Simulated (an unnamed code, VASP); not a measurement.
# Ge16Cl4: results and run times by method

The system is a slab of composition Ge16Cl4. A run at the HSE06 level (20 atoms, 4×3×1 k mesh) finished in 32 s in the unnamed code, on one NVIDIA GB300 GPU and 8 threads of an Arm Neoverse V2.

Starting cell: 20 atoms, edges of 8.023, 4.012 and 27.965 Å, angles of 90°. Relaxation of the atoms, computed with the unnamed code. Further output: fields on a grid. Settings: plane waves to 500 eV with PAW (an earlier set); a 4×8×1 k mesh; no spin polarisation. r²SCAN took 5.8 min on 4 threads of an Intel Xeon 6975P-C (Granite Rapids). Result: gap 0.99 eV.

Another structure of this composition: 20 atoms, edges of 4.013, 5.676 and 29.546 Å, angles of 90°. Single point with forces, populations and analysis of states, run with the unnamed code. Settings: plane waves to 420 eV with PAW; a 4×3×1 k mesh; no spin polarisation. HSE06 took 32 s on one NVIDIA GB300 GPU and 8 threads of an Arm Neoverse V2. Result: gap 1.32 eV, largest force 0.142 eV/Å.

Another structure of this composition: 20 atoms, edges of 8.148, 4.074 and 28.119 Å, angles of 90°. Single point with forces, stress and fields on a grid, run with VASP 6.6.1. Settings: plane waves to 410 eV with PAW (Cl, Ge_d); a 4×6×1 k mesh; no spin polarisation; PBE. Result: gap 0.47 eV, largest force 0.043 eV/Å.

The r²SCAN run was launched with `dft run input.yaml --threads 4 --pin off --max-ram 10240MiB --backend cpu --events-out ev --progress --plain --runs-dir out`.

Times are wall-clock times, each measured once on a host shared with other jobs, which makes it rough. Other jobs may have used the GPU too. The times of the unnamed code are those of a development build of December 2026. Gaps lie between the cell's highest filled and lowest empty level on the k mesh. Results belong to these settings; their convergence is not shown here.
